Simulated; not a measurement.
# Ga6S10 at 5 levels of theory: results, times and hardware

Ga6S10 has 16 atoms, and is taken here with a charge of −1 and with spin multiplicity 2. A run at the RPA@PBE/def2-SVP level (372 basis functions) finished in 8.5 s, on one NVIDIA H100 GPU and 2 threads of an AMD EPYC 7R13 (Zen 3), building on an earlier run. Every run below took under ten seconds.

Neighbour distances: Ga–S 2.18 to 2.65 Å, S–S 2.06 to 2.21 Å. Single points, run with an electronic-structure code. Settings: unrestricted; no search from other starts; started from an earlier run. Each run used one NVIDIA H100 GPU and 2 threads of an AMD EPYC 7R13 (Zen 3).
- PBE-D4 (def2-SVP, 372 functions): 5.5 s; energy −15525.66762 hartree
- r²SCAN-D4 (def2-TZVP, 658 functions; density fitting): 9.5 s; energy −15531.57975 hartree
- PBE0-D4 (def2-SVP, 372 functions): 7.5 s; energy −15526.19673 hartree
- MP2 (def2-SVP, 372 functions; 104 frozen orbitals): 8.6 s; energy −15515.18351 hartree, correlation energy −2.52179 hartree
- RPA@PBE (def2-SVP, 372 functions; 104 frozen orbitals): 8.5 s; energy −15516.20535 hartree, correlation energy −3.81687 hartree

No ratio to PBE-D4/def2-SVP is drawn for the higher levels, because of different settings or a start from an earlier run.

The RPA@PBE/def2-SVP run was launched with `dft run in.yaml --threads 2 --pin off --events-out ev --progress --plain --max-ram 20480MiB --backend cuda --devices 0, --max-vram 18GiB`.

Times are wall-clock times, each measured once on a host shared with other jobs, which makes it rough. Other jobs may have used the GPU too. The program was a development build of December 2026, and later builds may differ in speed. The results hold for the settings shown, and need not be converged.
